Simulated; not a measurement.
Timings for C3H5K: HF and r²SCAN

C3H5K (SMILES C=[C](C)[K]) has 9 atoms, and is taken here as neutral and with spin multiplicity 1. A run at the r²SCAN-D4/def2-SVP level (91 basis functions) finished in 1.8 s, on 2 threads of an Arm Neoverse V2. Every run below took under ten seconds.

Neighbour distances: K–C 2.61 Å, C–C 1.32 to 1.51 Å, C–H 1.08 to 1.10 Å. Single points, computed with an electronic-structure code. Each run used 2 threads of an Arm Neoverse V2.

Method     Basis                    Energy (hartree)  Wall time  Notes
r²SCAN-D4  def2-SVP (91 functions)  −716.90548        1.8 s      no search from other starts
HF         STO-3G (33 functions)    −708.11201        0.12 s

No cost ratio is given, since the runs differ in settings.

The r²SCAN-D4/def2-SVP run was launched with:
    dft run input.yaml --threads 2 --pin off --max-ram 4350MiB --events-out events.jsonl --progress --plain --runs-dir runs

Times are wall-clock times, each measured once on a shared host, where other jobs can slow it. The times of the program are those of a development build of December 2026. Unless noted, its times include a search for a lower state from other starts. Results belong to these settings; their convergence is not shown here.
